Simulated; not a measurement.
# How long does PBE0 take for C5H10F?

C5H10F (SMILES C[C+](F)C(C)C) has 16 atoms, and is taken here with a charge of +1 and with spin multiplicity 3, which need not be its ground state. A run at the PBE0/def2-SVPD level (203 basis functions) finished in 18 s, on 2 threads of an Intel Xeon at 2.7 GHz. Every run below took under a minute.

Neighbour distances: C–F 1.29 Å, C–C 1.46 to 1.59 Å, C–H 1.11 to 1.12 Å. Single point, run with an electronic-structure code. Settings: def2-SVPD (203 functions); unrestricted. PBE0 took 18 s on 2 threads of an Intel Xeon at 2.7 GHz. Result: energy −295.38694 hartree.

Another geometry was used too. Neighbour distances: C–F 1.30 Å, C–C 1.44 to 1.57 Å, C–H 1.09 to 1.10 Å. Single point, computed with an electronic-structure code. Settings: def2-SVP (134 functions); unrestricted; no search from other starts. r²SCAN-D4 took 4.8 s on 2 threads of an Intel Xeon at 2.7 GHz. Result: energy −295.54614 hartree.

The PBE0/def2-SVPD run was launched with `dft run input.yaml --threads 2 --pin off --max-ram 4350MiB --events-out events.jsonl --progress --plain --runs-dir runs`.

Times are wall-clock times, each measured once on a shared host, where other jobs can slow it. The times of the program are those of a development build of December 2026. Unless noted, its times include a search for a lower state from other starts. Results belong to these settings; their convergence is not shown here.
